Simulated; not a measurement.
# ScPb31S32 at 2 levels of theory: results, times and hardware

The system is a supercell of composition ScPb31S32 with a charge of +1 per cell. A run at the HSE06 level (64 atoms, 1×1×1 shifted k mesh) finished in 52 s, on one NVIDIA GB300 GPU and 8 threads of an Arm Neoverse V2. Every run below took under a minute.

Cell: 64 atoms, edges of 11.800 Å, angles of 90°, 25.67 Å³ per atom. Single points with forces, populations and analysis of states, run with an electronic-structure code. Settings: a 1×1×1 shifted k mesh; no spin polarisation; symmetry off. Hardware for each run: one NVIDIA GB300 GPU and 8 threads of an Arm Neoverse V2.

| Method | Basis | Gap (eV) | Largest force (eV/Å) | Wall time |
| --- | --- | --- | --- | --- |
| r²SCAN | PAW, 500 eV | 1.81 | 0.036 | 7.3 s |
| HSE06 | PAW, 420 eV | 2.20 | 0.032 | 52 s |

No cost ratio is given, since the runs differ in settings.

The HSE06 run was launched with `dft run in.yaml --threads 8 --pin off --max-ram 118750MiB --runs-dir r --events-out ev --progress --plain --backend cuda --devices 0,`.

Times are wall-clock times, each measured once on a host shared with other jobs, which makes it rough. Other jobs may have used the GPU too. The program was a development build of December 2026, and later builds may differ in speed. Gaps lie between the cell's highest filled and lowest empty level on the k mesh. The results hold for the settings shown, and need not be converged.
